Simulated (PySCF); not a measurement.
# The cost of calculations on C2H4CaO2

C2H4CaO2 has 9 atoms, and is taken here with a charge of +2 and with spin multiplicity 1. A run at the PBE0-D3(BJ)/def2-TZVP level (184 basis functions) needed 5.8 s in PySCF, on 1 thread of an Arm Neoverse V1.

Neighbour distances: Ca–O 2.07 Å, C–O 1.26 to 1.45 Å, C–H 1.09 to 1.10 Å. Single points, computed with PySCF 2.14.0 (with in-house routines). Settings: def2-TZVP (184 functions); density fitting. Each run used 1 thread of an Arm Neoverse V1.
- BP86-D3(BJ): 15 s; energy −906.26167 hartree, HOMO–LUMO gap 4.99 eV
- PBE-D3(BJ): 15 s; energy −905.70906 hartree, HOMO–LUMO gap 4.73 eV
- B97-2: 6.1 s; energy −906.18882 hartree, HOMO–LUMO gap 6.70 eV
- CAM-B3LYP-D3(BJ): 7.5 s; energy −906.12900 hartree, HOMO–LUMO gap 8.92 eV
- PBE0-D3(BJ): 5.8 s; energy −905.76081 hartree, HOMO–LUMO gap 6.94 eV

On like hardware and at like settings, B97-2 took about 0.42 times as long as PBE-D3(BJ). A ratio under one can come from fewer iterations or a quieter host. No ratio to PBE-D3(BJ) is drawn for CAM-B3LYP-D3(BJ) or PBE0-D3(BJ), because of possibly different loads on the hosts.

Times are wall-clock times, each measured once on a shared host, where other jobs can slow it. The results hold for the settings shown, and need not be converged.
